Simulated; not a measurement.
# What PBE and r²SCAN cost for LiBe2TaN3

The system is a crystal of composition LiBe2TaN3. A run at the r²SCAN level (7 atoms, 12×12×8 k mesh) needed 2.1 min, on 1 thread of an Arm Neoverse V1. Every run below took under ten minutes.

Cell: 7 atoms, space group Cm, edges of 5.936, 5.936 and 4.280 Å, angles of 91°, 91° and 28.2°, 10.17 Å³ per atom. Single points with forces and stress, computed with an electronic-structure code. Settings: a 12×12×8 k mesh; no spin polarisation. Each one ran with 1 thread of an Arm Neoverse V1.
- PBE (plane waves to 420 eV with PAW; also bands on a path, DOS, Bader charges, populations and fields on a grid): 5.3 min; no gap, pressure 0.0 GPa, largest force 0.011 eV/Å
- r²SCAN (plane waves to 500 eV with PAW): 2.1 min; no gap, pressure −2.8 GPa, largest force 0.191 eV/Å

No cost ratio is given, since the runs differ in settings.

The r²SCAN run was launched with `dft run input.yaml --threads 1 --pin off --max-ram 2560MiB --backend cpu --events-out ev --progress --plain --runs-dir out`.

Each time is the wall time of a single run on a shared host, where other jobs can slow it. The times of the program are those of a development build of December 2026. Results belong to these settings; their convergence is not shown here.
